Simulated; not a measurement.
# AgSi32C32: results and run times by method

The system is a supercell of composition AgSi32C32 with a charge of +1 per cell. A run at the HSE06 level (65 atoms, 1×1×1 shifted k mesh) needed 9.4 s, on one NVIDIA GB200 GPU and 8 threads of an Arm Neoverse V2.

Cell: 65 atoms, edges of 8.714 Å, angles of 90°, 10.18 Å³ per atom. Single point with forces, populations and analysis of states, run with an electronic-structure code. Settings: plane waves to 420 eV with PAW; a 1×1×1 shifted k mesh; no spin polarisation; symmetry off. HSE06 took 9.4 s on one NVIDIA GB200 GPU and 8 threads of an Arm Neoverse V2. Result: largest force 0.081 eV/Å.

At one k point in this cell, the results of HSE06 may be off.

Starting cell: 65 atoms, edges of 8.714 Å, angles of 90°, 10.18 Å³ per atom. Its atoms' positions may differ from those above. Relaxation of the atoms, run with an electronic-structure code. Further output: populations. Settings: plane waves to 420 eV with PAW; a 1×1×1 shifted k mesh; no spin polarisation; symmetry off. PBEsol took 4.5 s on one NVIDIA GB200 GPU and 8 threads of an Arm Neoverse V2. Result: gap 2.31 eV.

The HSE06 run was launched with `dft run in.yaml --threads 8 --pin off --max-ram 118750MiB --runs-dir r --events-out ev --progress --plain --backend cuda --devices 0, --max-vram 170GiB`.

Each time is the wall time of a single run on a shared host, where other jobs can slow it. Other jobs may have used the GPU too. The times of the program are those of a development build of December 2026. Gaps lie between the cell's highest filled and lowest empty level on the k mesh. The 1×1×1 mesh is coarse, and a denser one would cost more. Results belong to these settings; their convergence is not shown here.
